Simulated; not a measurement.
# SnH4 at 2 levels of theory: results, times and hardware

The system is a crystal of composition SnH4. A run at the r²SCAN level (10 atoms, 6×6×4 k mesh) needed 14 s, on 2 threads of an Arm Neoverse V2. Every run below took under five minutes.

Cell: 10 atoms, space group C2/c, edges of 4.934, 4.934 and 8.841 Å, angles of 118°, 118° and 53.2°, 14.67 Å³ per atom. Single points with forces, stress and bands on a path, computed with an electronic-structure code. Settings: a 6×6×4 k mesh; no spin polarisation. Each run used 2 threads of an Arm Neoverse V2.
- PBE (plane waves to 420 eV with PAW): 5.4 s; gap 4.82 eV, pressure 1.6 GPa, largest force 0.111 eV/Å
- r²SCAN (plane waves to 500 eV with PAW): 14 s; gap 5.24 eV, pressure 0.4 GPa, largest force 0.033 eV/Å

No ratio is drawn from the two times, since the runs differ in settings.

Starting cell: 10 atoms, space group C2/c, edges of 4.592, 5.034 and 8.048 Å, angles of 98.5°, 73.4° and 117.1°, 15.86 Å³ per atom. Relaxation of the atoms, computed with an electronic-structure code. Further output: DOS, Bader charges, populations and fields on a grid. Settings: plane waves to 500 eV with PAW; a 5×5×5 k mesh; no spin polarisation; started from an earlier run. r²SCAN took 82 s on 2 threads of an AMD EPYC 7R13 (Zen 3). Result: gap 5.52 eV.

The r²SCAN (single point) run was launched with `dft run input.yaml --threads 2 --pin off --max-ram 3686MiB --backend cpu --events-out ev --progress --plain --runs-dir out`.

Times are wall-clock times, each measured once on a host shared with other jobs, which makes it rough. The program was a development build of December 2026, and later builds may differ in speed. Gaps are read on the k mesh, which can miss the band edges. The results hold for the settings shown, and need not be converged.
